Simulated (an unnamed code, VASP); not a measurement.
# SnSe: results and run times by method

The system is a crystal of composition SnSe. A relaxation of cell and atoms at the r²SCAN level (6 atoms, 6×6×8 k mesh) needed 4.5 min in the unnamed code, on 1 thread of an Arm Neoverse V2.

Starting cell: 6 atoms, space group P6/mmm, edges of 6.193, 6.193 and 4.996 Å, angles of 90°, 90° and 120°, 27.66 Å³ per atom. Relaxation of cell and atoms, computed with the unnamed code. Settings: plane waves to 500 eV with PAW; a 6×6×8 k mesh; no spin polarisation. r²SCAN took 4.5 min on 1 thread of an Arm Neoverse V2. Result: relaxed volume 28.46 Å³/atom, no gap.

The cell is the same as at the start above. Single point with forces, stress and fields on a grid, run with VASP 6.6.1. Settings: plane waves to 520 eV with PAW (Se, Sn_d); a 3×3×4 k mesh; no spin polarisation; PBE. Result: no gap, pressure 1.5 GPa.

The r²SCAN run was launched with `dft run input.yaml --threads 1 --pin off --max-ram 3072MiB --backend cpu --events-out ev --progress --plain --runs-dir out`.

Each time is the wall time of a single run on a shared host, where other jobs can slow it. The times of the unnamed code are those of a development build of December 2026. The results hold for the settings shown, and need not be converged.
